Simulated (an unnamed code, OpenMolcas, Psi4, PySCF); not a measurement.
# How long does CCSD(T) take for GaH2O2?

GaH2O2 has 5 atoms, and is taken here with a charge of +1 and with spin multiplicity 1. A run at the CCSD(T)/def2-SVPD level (100 basis functions) took 20 s in the unnamed code, on 1 thread of an Intel Xeon 6975P-C (Granite Rapids).

Neighbour distances: Ga–O 1.79 to 1.80 Å, O–H 0.96 Å. Single points, computed with the unnamed code. Settings: def2-SVPD (100 functions). Hardware for each run: 1 thread of an Intel Xeon 6975P-C (Granite Rapids).

| Method | Energy (hartree) | Correlation energy (hartree) | HOMO–LUMO gap (eV) | Wall time | Notes |
| --- | --- | --- | --- | --- | --- |
| PBE | −2075.40654 | – | 1.42 | 3.6 s |  |
| revPBE | −2075.66946 | – | 1.46 | 3.6 s |  |
| r²SCAN | −2075.76298 | – | 1.89 | 6.0 s |  |
| HF | −2073.49019 | – | 11.20 | 1.9 s |  |
| B3LYP | −2075.89395 | – | 3.26 | 3.9 s |  |
| HSE06 | −2075.42561 | – | 3.08 | 4.2 s |  |
| ωB97M-V | −2075.69745 | – | 8.35 | 26 s |  |
| B2PLYP | −2075.36360 | – | – | 6.9 s | 11 frozen orbitals |
| MP2 | −2074.09559 | −0.60541 | – | 2.5 s | 11 frozen orbitals |
| RPA@PBE | −2074.31932 | −0.88546 | – | 6.9 s | 11 frozen orbitals |
| CCSD(T) | −2074.10840 | −0.61821 | – | 20 s | 11 frozen orbitals |

With matching settings and hardware, ωB97M-V took about 4.3 times as long as r²SCAN, B2PLYP about 1.1 times and MP2 about 0.42 times. A ratio under one can come from fewer iterations or a quieter host. No ratio to r²SCAN is drawn for RPA@PBE or CCSD(T), because of different settings or searches for a lower state. MP2 gives 98 % of the correlation energy of CCSD(T).

The geometry is the same as above. Single points, computed with Psi4 1.11. Settings: def2-SVPD (100 functions).

| Method | Energy (hartree) | Correlation energy (hartree) | HOMO–LUMO gap (eV) | Notes |
| --- | --- | --- | --- | --- |
| PBE | −2075.40654 | – | 1.42 | also forces |
| r²SCAN | −2075.76292 | – | 1.89 | also forces |
| HF | −2073.49019 | – | 11.20 |  |
| ωB97M-V | −2075.69745 | – | 8.35 |  |
| DSD-PBEP86 | −2074.77911 | – | – | 11 frozen orbitals; density fitting for correlation |
| MP2 | −2074.09559 | −0.60541 | – | 11 frozen orbitals |
| MP3 | −2074.06729 | −0.57710 | – | 11 frozen orbitals |
| CCSD | −2074.08726 | −0.59707 | – | 11 frozen orbitals |

MP2 gives 101 % of the correlation energy of CCSD.

The geometry is the same as above. Single points, run with PySCF 2.14.0. Settings: def2-SVPD (100 functions). Each run used 1 thread of an Intel Xeon at 2.7 GHz.

| Method | Energy (hartree) | Correlation energy (hartree) | HOMO–LUMO gap (eV) | Notes |
| --- | --- | --- | --- | --- |
| PBE | −2075.40654 | – | 1.42 |  |
| r²SCAN | −2075.76298 | – | 1.89 |  |
| B3LYP | −2075.89395 | – | 3.26 |  |
| B2PLYP | −2075.36360 | – | – | 11 frozen orbitals |
| CCSD(T) | −2074.10840 | −0.61821 | – | 11 frozen orbitals |

The geometry is the same as above. Single points, run with OpenMolcas 26.06. Settings: def2-SVPD (100 functions). Each run used 1 thread of an Arm Neoverse V1.

| Method | Energy (hartree) | Correlation energy (hartree) | HOMO–LUMO gap (eV) | Notes |
| --- | --- | --- | --- | --- |
| PBE | −2075.40654 | – | 1.42 |  |
| r²SCAN | −2075.76290 | – | 1.89 |  |
| HF | −2073.49019 | – | 11.20 |  |
| B3LYP | −2075.89395 | – | 3.26 |  |
| B2PLYP | −2075.36360 | – | – | 11 frozen orbitals |
| MP2 | −2074.09559 | −0.60541 | – | 11 frozen orbitals |
| CCSD(T) | −2074.10840 | −0.61821 | – | 11 frozen orbitals; Cholesky decomposition |

The CCSD(T) (unnamed code) run was launched with `dft run job.yaml --threads 1 --pin off --max-ram 3480MiB --events-out events.jsonl --progress --plain --runs-dir runs`.

Times are wall-clock times, each measured once on a host shared with other jobs, which makes it rough. The times of the unnamed code are those of a development build of December 2026. Unless noted, its times include a search for a lower state from other starts. The results hold for the settings shown, and need not be converged.
